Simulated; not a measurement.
# Timings for AlSi2HF: HF and r²SCAN

AlSi2HF has 5 atoms, and is taken here with a charge of −1 and with spin multiplicity 1. A run at the r²SCAN-D4/def2-SVPD level (103 basis functions) took 4.2 s, on 1 thread of an Arm Neoverse V1. Every run below took under ten seconds.

Neighbour distances: Si–Si 1.69 Å, Al–Si 1.75 Å, Si–F 1.55 Å, Si–H 1.41 Å. Single points, computed with an electronic-structure code. Hardware for each run: 1 thread of an Arm Neoverse V1.
- r²SCAN-D4 (def2-SVPD, 103 functions; no search from other starts): 4.2 s; energy −921.08534 hartree
- HF (STO-3G, 33 functions): 0.24 s; energy −908.15080 hartree

No ratio is drawn from the two times, since the runs differ in settings.

The r²SCAN-D4/def2-SVPD run was launched with `dft run input.yaml --threads 1 --pin off --max-ram 2610MiB --events-out events.jsonl --progress --plain --runs-dir runs`.

Each time is the wall time of a single run on a shared host, where other jobs can slow it. The program was a development build of December 2026, and later builds may differ in speed. Unless noted, its times include a search for a lower state from other starts. Results belong to these settings; their convergence is not shown here.
